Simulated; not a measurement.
# Timings for Li4H2: PBE and r²SCAN

The system is a sheet of composition Li4H2. A run at the r²SCAN level (6 atoms, 12×6×1 k mesh) finished in 6.8 min, on 1 thread of an Arm Neoverse N1. Every run below took under ten minutes.

Cell: 6 atoms, edges of 3.029, 5.871 and 29.187 Å, angles of 90°. Single points with forces, stress, bands on a path, DOS, Bader charges, populations and fields on a grid, computed with an electronic-structure code. Settings: a 12×6×1 k mesh; no spin polarisation. Each one ran with 1 thread of an Arm Neoverse N1.

| Method | Basis | Gap (eV) | Largest force (eV/Å) | Wall time |
| --- | --- | --- | --- | --- |
| PBE | PAW, 420 eV | none | 0.003 | 4.3 min |
| r²SCAN | PAW, 500 eV | none | 0.053 | 6.8 min |

No cost ratio is given, since the runs differ in settings.

The r²SCAN run was launched with `dft run input.yaml --threads 1 --pin off --max-ram 2048MiB --backend cpu --events-out ev --progress --plain --runs-dir out`.

Times are wall-clock times, each measured once on a shared host, where other jobs can slow it. The program was a development build of December 2026, and later builds may differ in speed. The results hold for the settings shown, and need not be converged.
